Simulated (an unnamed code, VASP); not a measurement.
# What r²SCAN cost for V16

The system is a slab of composition V16. A run at the r²SCAN+rVV10 level (16 atoms, 10×8×1 k mesh) needed 25 s in the unnamed code, on one NVIDIA H100 GPU and 2 threads of an AMD EPYC 7R13 (Zen 3).

Cell: 16 atoms, edges of 4.300, 6.082 and 31.718 Å, angles of 90°. Single point with forces, run with the unnamed code. Settings: plane waves to 500 eV with PAW (an earlier set); a 10×8×1 k mesh; no spin polarisation. r²SCAN+rVV10 took 25 s on one NVIDIA H100 GPU and 2 threads of an AMD EPYC 7R13 (Zen 3). Result: no gap, largest force 1.328 eV/Å.

The forces show that the atoms are well away from equilibrium.

Another structure of this composition: 16 atoms, edges of 4.063, 5.746 and 31.526 Å, angles of 90°. Single point with forces, stress and fields on a grid, computed with VASP 6.6.1. Settings: plane waves to 400 eV with PAW (V_sv); an 8×6×1 k mesh; no spin polarisation; PBE with 1 MPI rank on an Intel Xeon. Result: no gap, largest force 0.013 eV/Å.

Times are wall-clock times, each measured once on a shared host, where other jobs can slow it. Other jobs may have used the GPU too. The unnamed code was a development build of December 2026, and later builds may differ in speed. The results hold for the settings shown, and need not be converged.
